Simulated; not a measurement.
# How long does r²SCAN take for C4H6B2O?

C4H6B2O (SMILES BC1=CBC=C1O) has 13 atoms, and is taken here as neutral and with spin multiplicity 1. A run at the r²SCAN-D4/def2-SVP level (128 basis functions) needed 1.4 s, on 2 threads of an Intel Xeon 6975P-C (Granite Rapids). Every run below took under ten seconds.

Neighbour distances include: C–O 1.33 Å, C–C 1.35 to 1.51 Å, B–C 1.52 to 1.60 Å, O–H 0.97 Å. Single points, computed with an electronic-structure code. Each run used 2 threads of an Intel Xeon 6975P-C (Granite Rapids).
- r²SCAN-D4 (def2-SVP, 128 functions; no search from other starts): 1.4 s; energy −280.51230 hartree, HOMO–LUMO gap 1.68 eV
- HF (STO-3G, 41 functions): 0.18 s; energy −275.62102 hartree

No ratio is drawn from the two times, since the runs differ in settings.

The r²SCAN-D4/def2-SVP run was launched with `dft run input.yaml --threads 2 --pin off --max-ram 5220MiB --events-out events.jsonl --progress --plain --runs-dir runs`.

Times are wall-clock times, each measured once on a host shared with other jobs, which makes it rough. The program was a development build of December 2026, and later builds may differ in speed. Unless noted, its times include a search for a lower state from other starts. The results hold for the settings shown, and need not be converged.
